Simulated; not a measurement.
C4H8K: results and run times by method

C4H8K has 13 atoms, and is taken here with a charge of +1 and with spin multiplicity 1. A run at the r²SCAN-D4/def2-SVP level (120 basis functions) needed 2.6 s, on 2 threads of an Arm Neoverse V1. Every run below took under ten seconds.

Neighbour distances: C–C 1.34 to 1.49 Å, C–H 1.09 Å. No bond of normal length joins C4H8 and K, which come within 3.62 Å. Single points, computed with an electronic-structure code. Each run used 2 threads of an Arm Neoverse V1.

Method     Basis                     Energy (hartree)  Wall time  Notes
r²SCAN-D4  def2-SVP (120 functions)  −756.65738        2.6 s      no search from other starts
HF         STO-3G (41 functions)     −747.26806        0.22 s

No cost ratio is given, since the runs differ in settings.

The r²SCAN-D4/def2-SVP run was launched with:
    dft run input.yaml --threads 2 --pin off --max-ram 4350MiB --events-out events.jsonl --progress --plain --runs-dir runs

Times are wall-clock times, each measured once on a host shared with other jobs, which makes it rough. The times of the program are those of a development build of December 2026. Unless noted, its times include a search for a lower state from other starts. The results hold for the settings shown, and need not be converged.
